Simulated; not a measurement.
# Pt3S2F2 at 2 levels of theory: results, times and hardware

The system is a crystal of composition Pt3S2F2. A run at the r²SCAN level (7 atoms, 8×8×6 k mesh) finished in 37 s, on 1 thread of an Intel Xeon 6975P-C (Granite Rapids).

Starting cell: 7 atoms, space group P4mm, edges of 4.765, 4.765 and 6.471 Å, angles of 90°, 20.99 Å³ per atom. Relaxation of cell and atoms, run with an electronic-structure code. Settings: plane waves to 420 eV with PAW; a 3×3×2 k mesh; no spin polarisation. PBE took 33 s on 1 thread of an Intel Xeon 6975P-C (Granite Rapids). Result: relaxed volume 20.21 Å³/atom, no gap.

Another cell: 7 atoms, space group P4mm, edges of 4.548, 4.548 and 7.075 Å, angles of 90°, 20.90 Å³ per atom. Single point with forces and stress, run with an electronic-structure code. Settings: plane waves to 500 eV with PAW; an 8×8×6 k mesh; no spin polarisation. r²SCAN took 37 s on 1 thread of an Intel Xeon 6975P-C (Granite Rapids). Result: no gap, pressure −2.7 GPa, largest force 0.310 eV/Å.

The r²SCAN run was launched with `dft run input.yaml --threads 1 --pin off --max-ram 2560MiB --backend cpu --events-out ev --progress --plain --runs-dir out`.

Each time is the wall time of a single run on a shared host, where other jobs can slow it. The program was a development build of December 2026, and later builds may differ in speed. The 3×3×2 mesh is coarse, and a denser one would cost more. Results belong to these settings; their convergence is not shown here.
